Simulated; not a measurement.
How long does CCSD(T) take for CH7ClO3Si2?

CH7ClO3Si2 (SMILES O[SiH](O)C[SiH](O)Cl) has 14 atoms, and is taken here as neutral and with spin multiplicity 1. A run at the CCSD(T)/def2-TZVPP level (348 basis functions) took 16 s, on one NVIDIA H100 GPU and 2 threads of an AMD EPYC 7R13 (Zen 3).

Neighbour distances include: Si–Cl 2.06 Å, Si–O 1.63 to 1.66 Å, Si–C 1.84 to 1.87 Å, Si–H 1.48 to 1.49 Å. Single points, run with an electronic-structure code. Each run used one NVIDIA H100 GPU and 2 threads of an AMD EPYC 7R13 (Zen 3).

Method     Basis                       Energy (hartree)  Correlation energy (hartree)  HOMO–LUMO gap (eV)  Dipole (D)  Wall time  Notes
PBE-D4     def2-TZVPP (348 functions)  −1306.79286       –                             6.04                5.29        13 s       also forces
r²SCAN-D4  def2-TZVPP (348 functions)  −1307.36132       –                             6.94                5.43        11 s       also forces
B3LYP-D4   def2-TZVPP (348 functions)  −1307.64950       –                             7.69                5.49        11 s       also forces
PBE0-D4    def2-TZVPP (348 functions)  −1306.89610       –                             8.25                –           7.5 s
ωB97X-V    def2-TZVPP (348 functions)  −1307.32454       –                             12.52               –           12 s
B2PLYP     def2-TZVPP (348 functions)  −1307.02141       –                             –                   –           12 s       19 frozen orbitals
MP2        def2-QZVPP (648 functions)  −1305.77915       −1.43371                      –                   –           17 s       19 frozen orbitals
CCSD(T)    def2-TZVPP (348 functions)  −1305.72622       −1.42502                      –                   –           16 s       19 frozen orbitals

No ratio to PBE-D4/def2-TZVPP is drawn for the higher levels, because of different settings or a GPU on a shared host.

The CCSD(T)/def2-TZVPP run was launched with:
    dft run in.yaml --threads 2 --pin off --events-out ev --progress --plain --max-ram 32768MiB --backend cuda --devices 0, --max-vram 18GiB

Each time is the wall time of a single run on a host shared with other jobs, which makes it rough. Other jobs may have used the GPU too. The times of the program are those of a development build of December 2026. Unless noted, its times include a search for a lower state from other starts. The results hold for the settings shown, and need not be converged.
